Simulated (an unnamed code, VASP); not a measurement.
K3ScBr6: results and run times by method

The system is a crystal of composition K3ScBr6. A relaxation of cell and atoms at the r²SCAN+rVV10 level (10 atoms, 4×4×4 k mesh) needed 3.7 min in the unnamed code, on 4 threads of an Arm Neoverse V1.

Starting cell: 10 atoms, space group C2, edges of 7.654, 7.654 and 7.864 Å, angles of 100.2°, 100.2° and 117.7°, 38.33 Å³ per atom. Relaxation of cell and atoms, computed with the unnamed code. Settings: plane waves to 500 eV with PAW; a 4×4×4 k mesh; no spin polarisation. r²SCAN+rVV10 took 3.7 min on 4 threads of an Arm Neoverse V1. Result: relaxed volume 36.79 Å³/atom, gap 3.84 eV.

Starting cell: 10 atoms, space group C2, edges of 7.679, 7.679 and 7.680 Å, angles of 99.7°, 99.7° and 119.8°, 37.01 Å³ per atom. Relaxation of cell and atoms, run with VASP 6.6.1. Settings: plane waves to 500 eV with PAW (Br, K_sv, Sc_sv); a 4×4×4 k mesh; no spin polarisation. PBEsol result: relaxed volume 38.49 Å³/atom, gap 3.49 eV.

The r²SCAN+rVV10 run was launched with:
    dft run input.yaml --threads 4 --pin off --max-ram 4608MiB --backend cpu --events-out ev --progress --plain --runs-dir out

Each time is the wall time of a single run on a shared host, where other jobs can slow it. The times of the unnamed code are those of a development build of December 2026. Gaps are read on the k mesh, which can miss the band edges. The results hold for the settings shown, and need not be converged.
